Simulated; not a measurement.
# SiN3H3F: results and run times by method

SiN3H3F (SMILES [NH][Si]1(F)NN1) has 8 atoms, and is taken here as neutral and with spin multiplicity 2. A run at the r²SCAN-D4/def2-SVP level (89 basis functions) needed 1.3 s, on 2 threads of an Intel Xeon 6975P-C (Granite Rapids). Every run below took under ten seconds.

Neighbour distances: Si–F 1.61 Å, Si–N 1.62 to 1.81 Å, N–N 1.42 Å, N–H 1.01 to 1.02 Å. Single points, run with an electronic-structure code. Settings: unrestricted. Each run used 2 threads of an Intel Xeon 6975P-C (Granite Rapids).

| Method | Basis | Energy (hartree) | Wall time | Notes |
| --- | --- | --- | --- | --- |
| r²SCAN-D4 | def2-SVP (89 functions) | −554.90015 | 1.3 s | no search from other starts |
| HF | STO-3G (32 functions) | −546.50232 | 0.22 s |  |

No ratio is drawn from the two times, since the runs differ in settings.

The r²SCAN-D4/def2-SVP run was launched with `dft run input.yaml --threads 2 --pin off --max-ram 4350MiB --events-out events.jsonl --progress --plain --runs-dir runs`.

Times are wall-clock times, each measured once on a host shared with other jobs, which makes it rough. The program was a development build of December 2026, and later builds may differ in speed. Unless noted, its times include a search for a lower state from other starts. Results belong to these settings; their convergence is not shown here.
